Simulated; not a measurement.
# AlSi16C15H: results and run times by method

The system is a supercell of composition AlSi16C15H. A run at the HSE06 level (33 atoms, 1×1×1 shifted k mesh) took 11 s, on 8 threads of an Arm Neoverse V2, building on an earlier run. Every run below took under a minute.

Cell: 33 atoms, edges of 6.188, 6.188 and 10.129 Å, angles of 90°, 90° and 120°, 10.18 Å³ per atom. Single points with forces, computed with an electronic-structure code. Settings: a 1×1×1 shifted k mesh; no spin polarisation. Hardware for each run: 8 threads of an Arm Neoverse V2.

| Method | Basis | Gap (eV) | Largest force (eV/Å) | Wall time | Notes |
| --- | --- | --- | --- | --- | --- |
| LDA | PAW (an earlier set), 420 eV | 2.24 | 0.098 | 1.4 s |  |
| PBE | PAW (an earlier set), 550 eV | 2.28 | 0.029 | 1.8 s |  |
| r²SCAN | PAW (an earlier set), 500 eV | 2.58 | 0.302 | 2.5 s |  |
| HSE06 | PAW (an earlier set), 420 eV | – | 0.223 | 11 s | started from an earlier run; also populations and analysis of states |

No ratio to PBE is drawn for r²SCAN or HSE06, since the runs differ in settings. At one k point in this cell, the results of HSE06 may be off.

The HSE06 run was launched with `dft run input.yaml --threads 8 --pin off --max-ram 18841MiB --backend cpu --events-out ev --progress --plain --runs-dir out`.

Each time is the wall time of a single run on a shared host, where other jobs can slow it. The program was a development build of December 2026, and later builds may differ in speed. Gaps lie between the cell's highest filled and lowest empty level on the k mesh. The 1×1×1 mesh is coarse, and a denser one would cost more. The results hold for the settings shown, and need not be converged.
